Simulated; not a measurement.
Rb4: results and run times by method

Rb4 has 4 atoms, and is taken here as neutral and with spin multiplicity 3, which need not be its ground state. A run at the PBE0/def2-TZVPD level (132 basis functions) finished in 6.0 s, on 4 threads of an Arm Neoverse V1.

Neighbour distances: Rb–Rb 4.80 to 4.97 Å. Single points, computed with an electronic-structure code. Settings: def2-TZVPD (132 functions); unrestricted; no search from other starts; core potential. Hardware for each run: 4 threads of an Arm Neoverse V1.

Method  Energy (hartree)  Wall time  Notes
PBE     −96.37173         4.4 s      started from an earlier run
r²SCAN  −96.42071         9.0 s      started from an earlier run
PBE0    −96.36556         6.0 s

No ratio to PBE is drawn for r²SCAN or PBE0, because of different settings or a start from an earlier run.

The PBE0 run was launched with:
    dft run in.yaml --threads 4 --pin off --events-out ev --progress --plain --max-ram 3916MiB

Each time is the wall time of a single run on a host shared with other jobs, which makes it rough. The program was a development build of December 2026, and later builds may differ in speed. The results hold for the settings shown, and need not be converged.
